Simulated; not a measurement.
# How long does HSE06 take for Al12P11F?

The system is a supercell of composition Al12P11F. A run at the HSE06 level (24 atoms, 1×1×1 shifted k mesh) finished in 11 s, on one NVIDIA H100 GPU and 4 threads of an AMD EPYC 7R13 (Zen 3). Every run below took under a minute.

Cell: 24 atoms, edges of 7.736, 7.736 and 11.604 Å, angles of 60°, 20.46 Å³ per atom. Single point with forces, populations and analysis of states, run with an electronic-structure code. Settings: plane waves to 420 eV with PAW; a 1×1×1 shifted k mesh; no spin polarisation; symmetry off. HSE06 took 11 s on one NVIDIA H100 GPU and 4 threads of an AMD EPYC 7R13 (Zen 3). Result: gap 2.47 eV, largest force 0.148 eV/Å.

At one k point in this cell, the results of HSE06 may be off.

Starting cell: 24 atoms, edges of 7.736, 7.736 and 11.604 Å, angles of 60°, 20.46 Å³ per atom. Its atoms' positions may differ from those above. Relaxation of the atoms, computed with an electronic-structure code. Further output: populations. Settings: plane waves to 420 eV with PAW; a 1×1×1 shifted k mesh; no spin polarisation; symmetry off. PBEsol took 11 s on one NVIDIA H100 GPU and 4 threads of an AMD EPYC 7R13 (Zen 3). Result: gap 1.76 eV.

The HSE06 run was launched with `dft run in.yaml --threads 4 --pin off --max-ram 61750MiB --runs-dir r --events-out ev --progress --plain --backend cuda --devices 0, --max-vram 37GiB`.

Times are wall-clock times, each measured once on a host shared with other jobs, which makes it rough. Other jobs may have used the GPU too. The program was a development build of December 2026, and later builds may differ in speed. Gaps lie between the cell's highest filled and lowest empty level on the k mesh. The 1×1×1 mesh is coarse, and a denser one would cost more. The results hold for the settings shown, and need not be converged.
